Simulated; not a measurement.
How long does CCSD(T) take for CH5ClO2Ti?

CH5ClO2Ti (SMILES [CH3][Ti]([OH])([OH])[Cl]) has 10 atoms, and is taken here as neutral and with spin multiplicity 1. A run at the CCSD(T)/def2-TZVPP level (269 basis functions) took 6.5 min, on 4 threads of an Arm Neoverse V2. Every run below took under ten minutes.

Neighbour distances include: Ti–Cl 2.21 Å, Ti–O 1.77 to 1.78 Å, Ti–C 2.05 Å, O–H 0.96 Å. Single points, computed with an electronic-structure code. Hardware for each run: 4 threads of an Arm Neoverse V2.

Method        Basis                       Energy (hartree)  Correlation energy (hartree)  HOMO–LUMO gap (eV)  Dipole (D)  Wall time  Notes
LDA           def2-TZVPP (269 functions)  −1496.55264       –                             3.48                –           1.4 s
revPBE-D4     def2-TZVPP (269 functions)  −1501.30677       –                             3.62                –           2.4 s
B97M-V        def2-TZVPP (269 functions)  −1501.14702       –                             4.19                –           9.0 s
r²SCAN-D4     def2-TZVPP (269 functions)  −1501.37673       –                             4.04                2.84        5.5 s      also forces
CAM-B3LYP-D4  def2-TZVPP (269 functions)  −1501.49741       –                             8.71                –           4.2 s
HSE06-D4      def2-TZVPP (269 functions)  −1500.93162       –                             5.34                –           4.0 s
PBE0-D4       def2-TZVPP (269 functions)  −1500.95721       –                             6.13                –           3.5 s
PBE-QIDH      def2-TZVPP (269 functions)  −1500.72608       –                             –                   –           7.0 s      13 frozen orbitals
MP2           def2-QZVPP (484 functions)  −1500.11350       −1.39666                      –                   –           28 s       13 frozen orbitals
RPA@PBE       def2-TZVPP (269 functions)  −1500.59658       −2.02836                      –                   –           8.5 s      13 frozen orbitals
CCSD(T)       def2-TZVPP (269 functions)  −1500.06007       −1.38007                      –                   –           6.5 min    13 frozen orbitals

With matching settings and hardware, PBE-QIDH/def2-TZVPP took about 5.2 times as long as LDA/def2-TZVPP, RPA@PBE/def2-TZVPP about 6.3 times and CCSD(T)/def2-TZVPP about 290 times. No ratio to LDA/def2-TZVPP is drawn for r²SCAN-D4/def2-TZVPP or MP2/def2-QZVPP, since the runs differ in settings.

The CCSD(T)/def2-TZVPP run was launched with:
    dft run in.yaml --threads 4 --pin off --events-out ev --progress --plain --max-ram 10444MiB

Times are wall-clock times, each measured once on a host shared with other jobs, which makes it rough. The program was a development build of December 2026, and later builds may differ in speed. Unless noted, its times include a search for a lower state from other starts. The results hold for the settings shown, and need not be converged.
